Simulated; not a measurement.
# CuH2: results and run times by method

CuH2 has 3 atoms, and is taken here as neutral and with spin multiplicity 4, which need not be its ground state. A run at the CCSD(T)/def2-TZVPP level (92 basis functions) needed 1.6 s, on 4 threads of an Intel Xeon 6975P-C (Granite Rapids), building on an earlier run. Every run below took under a minute.

Neighbour distances: Cu–H 1.77 Å. Single points, computed with an electronic-structure code. Settings: unrestricted; no search from other starts. Each run used 4 threads of an Intel Xeon 6975P-C (Granite Rapids).

| Method | Basis | Energy (hartree) | Correlation energy (hartree) | Wall time | Notes |
| --- | --- | --- | --- | --- | --- |
| PBE-D4 | def2-TZVP (57 functions) | −1641.25165 | – | 0.35 s | started from an earlier run |
| revPBE-D4 | def2-TZVP (57 functions) | −1641.40893 | – | 0.30 s | started from an earlier run |
| r²SCAN-D4 | def2-TZVP (57 functions) | −1641.49127 | – | 0.60 s | started from an earlier run |
| HF | STO-3G (20 functions) | −1621.54066 | – | 0.20 s |  |
| B3LYP-D4 | def2-TZVP (57 functions) | −1641.55260 | – | 0.50 s | started from an earlier run |
| CAM-B3LYP-D4 | def2-TZVP (57 functions) | −1641.59623 | – | 0.55 s | started from an earlier run |
| r²SCANh-D4 | def2-TZVP (57 functions) | −1641.46947 | – | 0.65 s | started from an earlier run |
| PBE-QIDH | def2-TZVP (57 functions) | −1640.95075 | – | 0.60 s | 9 frozen orbitals; started from an earlier run |
| MP2 | def2-TZVP (57 functions) | −1640.27712 | −0.33193 | 0.25 s | 9 frozen orbitals; started from an earlier run |
| RPA@PBE | def2-TZVP (57 functions) | −1640.41991 | −0.57826 | 0.35 s | 9 frozen orbitals; started from an earlier run |
| CCSD(T) | def2-TZVPP (92 functions) | −1640.36210 | −0.41196 | 1.6 s | 9 frozen orbitals; started from an earlier run |

No ratio to PBE-D4/def2-TZVP is drawn for the higher levels, because of different settings or a start from an earlier run. The T1 diagnostic reaches 0.070, so coupled cluster is less dependable here than usual.

Another geometry was used too. Neighbour distances: Cu–H 1.53 Å. Single points, run with an electronic-structure code. Settings: unrestricted.

| Method | Basis | Energy (hartree) | Wall time | Hardware | Notes |
| --- | --- | --- | --- | --- | --- |
| PBE | def2-TZVPP (92 functions) | −1641.18419 | 15 s | 1 thread, AMD EPYC 7R13 (Zen 3) |  |
| r²SCAN | def2-QZVPP (160 functions) | −1641.47820 | 23 s | 1 × NVIDIA H100 + 2 threads, AMD EPYC 7R13 (Zen 3) |  |
| PBE0 | def2-QZVPP (160 functions) | −1641.23919 | 8.0 s | 1 × NVIDIA H100 + 2 threads, AMD EPYC 7R13 (Zen 3) |  |
| B2PLYP | def2-QZVPP (160 functions) | −1641.20070 | 12 s | 1 × NVIDIA H100 + 2 threads, AMD EPYC 7R13 (Zen 3) | 9 frozen orbitals |

No ratio to PBE/def2-TZVPP is drawn for r²SCAN/def2-QZVPP, PBE0/def2-QZVPP or B2PLYP/def2-QZVPP, since the runs differ in hardware and settings.

The CCSD(T)/def2-TZVPP run was launched with `dft run in.yaml --threads 4 --pin off --events-out ev --progress --plain --max-ram 3916MiB`.

Each time is the wall time of a single run on a shared host, where other jobs can slow it. Other jobs may have used the GPU too. The program was a development build of December 2026, and later builds may differ in speed. Unless noted, its times include a search for a lower state from other starts. The results hold for the settings shown, and need not be converged.
